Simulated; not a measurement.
Timings for Al32N31O: PBEsol and HSE06

The system is a supercell of composition Al32N31O with a charge of −1 per cell. A run at the HSE06 level (64 atoms, 1×1×1 shifted k mesh) took 12 s, on one NVIDIA GB200 GPU and 8 threads of an Arm Neoverse V2. Every run below took under a minute.

Cell: 64 atoms, edges of 8.755 Å, angles of 90°, 10.49 Å³ per atom. Single point with forces, populations and analysis of states, run with an electronic-structure code. Settings: plane waves to 420 eV with PAW; a 1×1×1 shifted k mesh; spin-polarised; symmetry off. HSE06 took 12 s on one NVIDIA GB200 GPU and 8 threads of an Arm Neoverse V2. Result: gap 0.47 eV, largest force 0.038 eV/Å, net moment 2.00 μB.

At one k point in this cell, the results of HSE06 may be off.

Starting cell: 64 atoms, edges of 8.755 Å, angles of 90°, 10.49 Å³ per atom. Its atoms' positions may differ from those above. Relaxation of the atoms, computed with an electronic-structure code. Further output: populations. Settings: plane waves to 420 eV with PAW; a 1×1×1 shifted k mesh; no spin polarisation; symmetry off. PBEsol took 3.7 s on one NVIDIA GB200 GPU and 8 threads of an Arm Neoverse V2. Result: gap 0.23 eV.

The HSE06 run was launched with:
    dft run in.yaml --threads 8 --pin off --max-ram 118750MiB --runs-dir r --events-out ev --progress --plain --backend cuda --devices 0, --max-vram 170GiB

Times are wall-clock times, each measured once on a shared host, where other jobs can slow it. Other jobs may have used the GPU too. The program was a development build of December 2026, and later builds may differ in speed. With spin, its times can include a search for a lower state. Gaps lie between the cell's highest filled and lowest empty level on the k mesh. The 1×1×1 mesh is coarse, and a denser one would cost more. The results hold for the settings shown, and need not be converged.
